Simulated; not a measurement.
# Timings for C5H5FN2: r²SCAN, CCSD(T) and more

C5H5FN2 (SMILES C=Cc1[nH]ncc1F) has 13 atoms, and is taken here as neutral and with spin multiplicity 1. A run at the CCSD(T)/def2-SVP level (137 basis functions) needed 86 s, on 2 threads of an Intel Xeon at 2.5 GHz (Skylake/Cascade Lake). Every run below took under five minutes.

Neighbour distances include: C–F 1.33 Å, N–N 1.34 Å, C–N 1.33 to 1.37 Å, C–C 1.34 to 1.45 Å. Single points, computed with an electronic-structure code. Each one ran with 2 threads of an Intel Xeon at 2.5 GHz (Skylake/Cascade Lake).

| Method | Basis | Energy (hartree) | Correlation energy (hartree) | Wall time | Notes |
| --- | --- | --- | --- | --- | --- |
| MP2 | def2-TZVPP (318 functions) | −402.11622 | −1.43973 | 37 s | 8 frozen orbitals |
| CCSD(T) | def2-SVP (137 functions) | −401.45918 | −1.24549 | 86 s | 8 frozen orbitals |

No cost ratio is given, since the runs differ in settings.

Another geometry was used too. Neighbour distances include: C–F 1.34 Å, N–N 1.33 Å, C–N 1.32 to 1.36 Å, C–C 1.33 to 1.44 Å. Single point, computed with an electronic-structure code. Settings: def2-SVP (137 functions); no search from other starts. r²SCAN-D4 took 6.6 s on 2 threads of an Intel Xeon at 2.5 GHz (Skylake/Cascade Lake). Result: energy −402.32161 hartree, HOMO–LUMO gap 4.00 eV.

The CCSD(T)/def2-SVP run was launched with `dft run input.yaml --threads 2 --pin off --max-ram 5220MiB --events-out events.jsonl --progress --plain --runs-dir runs`.

Each time is the wall time of a single run on a shared host, where other jobs can slow it. The times of the program are those of a development build of December 2026. Unless noted, its times include a search for a lower state from other starts. Results belong to these settings; their convergence is not shown here.
